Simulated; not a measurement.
# Timings for In16NO23: PBE, HSE06 and more

The system is a supercell of composition In16NO23. A run at the HSE06 level (40 atoms, 1×1×1 shifted k mesh) needed 4.6 min, on 8 threads of an AMD EPYC 7R43 (Zen 3), building on an earlier run. Every run below took under five minutes.

Cell: 40 atoms, edges of 8.910 Å, angles of 109.5°, 13.61 Å³ per atom. Single points with forces, run with an electronic-structure code. Settings: a 1×1×1 shifted k mesh; spin-polarised; total moment held. Hardware for each run: 8 threads of an AMD EPYC 7R43 (Zen 3).

| Method | Basis | Gap (eV) | Largest force (eV/Å) | Net moment (μB) | Wall time | Notes |
| --- | --- | --- | --- | --- | --- | --- |
| PBE | PAW (an earlier set), 550 eV | 0.59 | 0.024 | 1.00 | 26 s |  |
| r²SCAN | PAW (an earlier set), 500 eV | 1.19 | 0.273 | 1.00 | 28 s |  |
| HSE06 | PAW (an earlier set), 420 eV | 2.18 | 0.459 | 1.00 | 4.6 min | started from an earlier run; also populations, field gradients and analysis of states |

No ratio to PBE is drawn for r²SCAN or HSE06, since the runs differ in settings.

The HSE06 run was launched with `dft run input.yaml --threads 8 --pin off --max-ram 18841MiB --backend cpu --events-out ev --progress --plain --runs-dir out`.

Each time is the wall time of a single run on a host shared with other jobs, which makes it rough. The times of the program are those of a development build of December 2026. With spin, its times can include a search for a lower state. Gaps lie between the cell's highest filled and lowest empty level on the k mesh. The 1×1×1 mesh is coarse, and a denser one would cost more. The results hold for the settings shown, and need not be converged.
